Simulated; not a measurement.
# What PBE0 and B3LYP cost for CH8ClNOSi

CH8ClNOSi has 13 atoms, and is taken here as neutral and with spin multiplicity 1. A geometry optimisation at the B3LYP-D4/def2-SVP level (118 basis functions) finished in 52 s, on 2 threads of an Arm Neoverse N1. Every run below took under five minutes.

Neighbour distances at the start include: Si–O 1.73 Å, Si–N 1.71 Å, C–O 1.41 Å, Cl–H 1.31 Å. No bond of normal length joins CH7NOSi and HCl, which come within 2.26 Å. Geometry optimisation, run with an electronic-structure code. Settings: 6-31G* (99 functions). PBE0-D4 took 3.2 min on 2 threads of an AMD EPYC 7R43 (Zen 3). Result: energy −922.14036 hartree, dipole 4.36 D.

Neighbour distances at the start include: Si–O 1.67 Å, Si–N 1.79 Å, C–O 1.41 Å, Cl–H 1.31 Å. No bond of normal length joins CH7NOSi and HCl, which come within 2.31 Å. Geometry optimisation, run with an electronic-structure code. Settings: def2-SVP (118 functions). B3LYP-D4 took 52 s on 2 threads of an Arm Neoverse N1. Result: energy −922.33525 hartree, dipole 4.37 D.

The B3LYP-D4/def2-SVP run was launched with `dft run input.yaml --threads 2 --pin off --max-ram 3072MiB --backend cpu --events-out ev --progress --plain --runs-dir out`.

Each time is the wall time of a single run on a host shared with other jobs, which makes it rough. The times of the program are those of a development build of December 2026. Unless noted, its times include a search for a lower state from other starts. The results hold for the settings shown, and need not be converged.
